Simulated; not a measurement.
# How long does B2PLYP take for C10?

C10 (SMILES [C]=C=C=C=C=C=C=C=C=[C]) has 10 atoms, and is taken here as neutral and with spin multiplicity 3, which need not be its ground state. A geometry optimisation at the B2PLYP/cc-pVTZ level (300 basis functions) needed 3.8 min, on 8 threads of an Arm Neoverse V1.

Neighbour distances at the start: C–C 1.28 to 1.30 Å. Geometry optimisations, run with an electronic-structure code. Settings: cc-pVTZ (300 functions); unrestricted.

| Method | Energy (hartree) | Dipole (D) | Wall time | Hardware | Notes |
| --- | --- | --- | --- | --- | --- |
| LDA | −377.22764 | 0.00 | 26 s | 8 threads, Arm Neoverse V1 |  |
| PBE | −380.24978 | 0.00 | 47 s | 8 threads, Arm Neoverse V1 |  |
| r²SCAN | −380.49693 | 0.00 | 1.7 min | 8 threads, Arm Neoverse V2 |  |
| HF | −378.37581 | 4.16 | 8.8 min | 8 threads, Arm Neoverse V1 |  |
| B3LYP | −380.71641 | 0.00 | 34 s | 8 threads, Arm Neoverse V2 |  |
| PBE0 | −380.22204 | 0.00 | 30 s | 8 threads, Arm Neoverse V2 |  |
| ωB97X-V | −380.53109 | 0.00 | 3.4 min | 8 threads, Arm Neoverse V1 |  |
| B2PLYP | −380.37749 | – | 3.8 min | 8 threads, Arm Neoverse V1 | 10 frozen orbitals |

No ratio to PBE is drawn for the higher levels, because of different hardware or possibly different numbers of steps. ⟨S²⟩ of the unrestricted determinant reaches 4.88, against 2.00 for a pure spin state.

The B2PLYP run was launched with `dft run input.yaml --threads 8 --pin off --max-ram 16384MiB --backend cpu --events-out ev --progress --plain --runs-dir out`.

Each time is the wall time of a single run on a host shared with other jobs, which makes it rough. The times of the program are those of a development build of December 2026. Unless noted, its times include a search for a lower state from other starts. Results belong to these settings; their convergence is not shown here.
